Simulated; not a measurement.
# What PBE and HSE06 cost for In2PN

The system is a crystal of composition In2PN. A run at the HSE06 level (8 atoms, 4×4×4 k mesh) took 2.4 min, on 4 threads of an Arm Neoverse V2.

Cell: 8 atoms, space group I-42d, edges of 6.607 Å, angles of 131.1°, 131.1° and 71.7°, 20.06 Å³ per atom. Single points with forces, stress and bands on a path, computed with an electronic-structure code. Settings: no spin polarisation. Each one ran with 4 threads of an Arm Neoverse V2.
- PBE (plane waves to 420 eV with PAW; 6×6×6 mesh; also fields on a grid): 11 s; gap 0.09 eV, pressure 2.6 GPa, largest force 0.045 eV/Å
- r²SCAN (plane waves to 500 eV with PAW; 6×6×6 mesh): 12 s; gap 0.19 eV, pressure 0.0 GPa, largest force 0.000 eV/Å
- HSE06 (plane waves to 420 eV with PAW; 4×4×4 mesh): 2.4 min; gap 0.61 eV, pressure −0.7 GPa, largest force 0.012 eV/Å

No ratio to PBE is drawn for r²SCAN or HSE06, since the runs differ in settings.

Starting cell: 8 atoms, space group I-42d, edges of 6.667 Å, angles of 131°, 131° and 71.8°, 20.64 Å³ per atom. Relaxation of cell and atoms, computed with an electronic-structure code. Further output: fields on a grid. Settings: plane waves to 500 eV with PAW; a 6×6×6 k mesh; no spin polarisation. r²SCAN took 45 s on 4 threads of an Arm Neoverse V2. Result: relaxed volume 20.06 Å³/atom, gap 0.19 eV.

The HSE06 run was launched with `dft run input.yaml --threads 4 --pin off --max-ram 6451MiB --backend cpu --events-out ev --progress --plain --runs-dir out`.

Times are wall-clock times, each measured once on a shared host, where other jobs can slow it. The program was a development build of December 2026, and later builds may differ in speed. Gaps are read on the k mesh, which can miss the band edges. Results belong to these settings; their convergence is not shown here.
